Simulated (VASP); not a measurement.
# K2CuF4: results and run times by method

The system is a crystal of composition K2CuF4. A run at the r²SCAN level (7 atoms, 5×5×5 k mesh) needed 10 min in VASP, with 1 MPI rank on an Intel Xeon.

Cell: 7 atoms, space group Cmmm, edges of 6.576, 6.576 and 3.912 Å, angles of 90°, 90° and 140.5°, 15.37 Å³ per atom. Single points with forces, stress and fields on a grid, run with VASP 6.6.1.

| Method | Basis | k mesh | Gap (eV) | Pressure (GPa) | Largest force (eV/Å) | Net moment (μB) | Wall time | Hardware | Notes |
| --- | --- | --- | --- | --- | --- | --- | --- | --- | --- |
| PBEsol | PAW (Cu, F, K_sv), 600 eV | 4×4×6 | none | −2.6 | 0.187 | 0.96 | 12 min | 1 MPI rank, AMD EPYC (Zen 3) | spin-polarised; also populations |
| r²SCAN | PAW (Cu, F, K_sv), 660 eV | 5×5×5 | none | −3.2 | 0.151 | – | 10 min | 1 MPI rank, Intel Xeon | no spin polarisation |

No cost ratio is given, since the runs differ in hardware and settings. The time of r²SCAN includes a first step with PBE, which took 3.5 min.

Each step of the r²SCAN run was launched with `mpirun -np 1 vasp_std > vasp.out`.

Each time is the wall time of a single run on a shared host, where other jobs can slow it. The results hold for the settings shown, and need not be converged.
